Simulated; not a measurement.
# How long does PBE0 take for CH2AlClF?

CH2AlClF has 6 atoms, and is taken here with a charge of +1 and with spin multiplicity 3, which need not be its ground state. A run at the PBE0/def2-TZVPD level (184 basis functions) took 13 s, on 1 thread of an Intel Xeon 6975P-C (Granite Rapids). Every run below took under a minute.

Neighbour distances include: Al–Cl 2.23 Å, C–Cl 2.00 Å, Al–F 1.62 Å, Al–C 1.90 Å. Single point, computed with an electronic-structure code. Settings: def2-TZVPD (184 functions); unrestricted. PBE0 took 13 s on 1 thread of an Intel Xeon 6975P-C (Granite Rapids). Result: energy −841.05210 hartree.

Another geometry was used too. Neighbour distances include: Al–Cl 2.22 Å, C–Cl 2.00 Å, Al–F 1.62 Å, Al–C 1.90 Å. Single point, run with an electronic-structure code. Settings: def2-SVP (74 functions); unrestricted; no search from other starts. r²SCAN-D4 took 2.0 s on 1 thread of an Intel Xeon 6975P-C (Granite Rapids). Result: energy −840.92099 hartree.

The PBE0/def2-TZVPD run was launched with `dft run input.yaml --threads 1 --pin off --max-ram 2610MiB --events-out events.jsonl --progress --plain --runs-dir runs`.

Each time is the wall time of a single run on a host shared with other jobs, which makes it rough. The program was a development build of December 2026, and later builds may differ in speed. Unless noted, its times include a search for a lower state from other starts. The results hold for the settings shown, and need not be converged.
